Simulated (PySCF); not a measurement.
# How long does B3LYP take for C4H11AlF3N?

C4H11AlF3N (SMILES C[N+](C)([AlH3-])CC(F)(F)F) has 20 atoms, and is taken here as neutral and with spin multiplicity 1. An NMR calculation at the B3LYP/pcSseg-1 level (215 basis functions) finished in 51 s in PySCF, on 1 thread of an Intel Xeon Platinum 8259CL (Cascade Lake). Every run below took under a minute.

Neighbour distances include: Al–N 2.10 Å, C–F 1.33 to 1.34 Å, C–N 1.47 Å, C–C 1.52 Å. NMR calculations, run with PySCF 2.14.0 (with in-house routines). Settings: pcSseg-1 (215 functions); density fitting. Each one ran with 1 thread of an Intel Xeon Platinum 8259CL (Cascade Lake).
- B3LYP: 51 s; mean C shielding 109.3 ppm, mean H shielding 28.25 ppm, HOMO–LUMO gap 7.54 eV
- PBE0 (continuum solvent, dichloromethane): 57 s; mean C shielding 116.0 ppm, mean H shielding 28.11 ppm, HOMO–LUMO gap 8.27 eV

No ratio is drawn from the two times, since the runs differ in settings.

Each time is the wall time of a single run on a shared host, where other jobs can slow it. The results hold for the settings shown, and need not be converged.
